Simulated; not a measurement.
# The cost of calculations on C2H5LiS

C2H5LiS has 9 atoms, and is taken here as neutral and with spin multiplicity 1. A run at the CCSD(T)/def2-TZVPP level (193 basis functions) finished in 69 s, on 2 threads of an Intel Xeon Platinum 8175M (Skylake). Every run below took under five minutes.

Neighbour distances include: C–S 1.82 Å, Li–S 2.14 Å, C–C 1.52 Å, Li–C 2.42 Å. Single points, computed with an electronic-structure code. Settings: def2-TZVPP (193 functions). Each run used 2 threads of an Intel Xeon Platinum 8175M (Skylake).

| Method | Energy (hartree) | Correlation energy (hartree) | HOMO–LUMO gap (eV) | Wall time | Notes |
| --- | --- | --- | --- | --- | --- |
| PBE-D4 | −484.70302 | – | – | 4.0 s |  |
| r²SCAN-D4 | −484.92477 | – | – | 6.5 s |  |
| B3LYP-D4 | −485.04747 | – | – | 5.5 s |  |
| PBE0-D4 | −484.75450 | – | 4.06 | 6.0 s |  |
| ωB97M-V | −484.92797 | – | – | 16 s |  |
| CCSD(T) | −484.33933 | −0.64311 | – | 69 s | 7 frozen orbitals |

At the same numerical settings on the same kind of machine, r²SCAN-D4 took about 1.6 times as long as PBE-D4, ωB97M-V about 3.9 times and CCSD(T) about 17 times.

The CCSD(T) run was launched with `dft run in.yaml --threads 2 --pin off --events-out ev --progress --plain --max-ram 4352MiB`.

Times are wall-clock times, each measured once on a shared host, where other jobs can slow it. The times of the program are those of a development build of December 2026. Unless noted, its times include a search for a lower state from other starts. The results hold for the settings shown, and need not be converged.
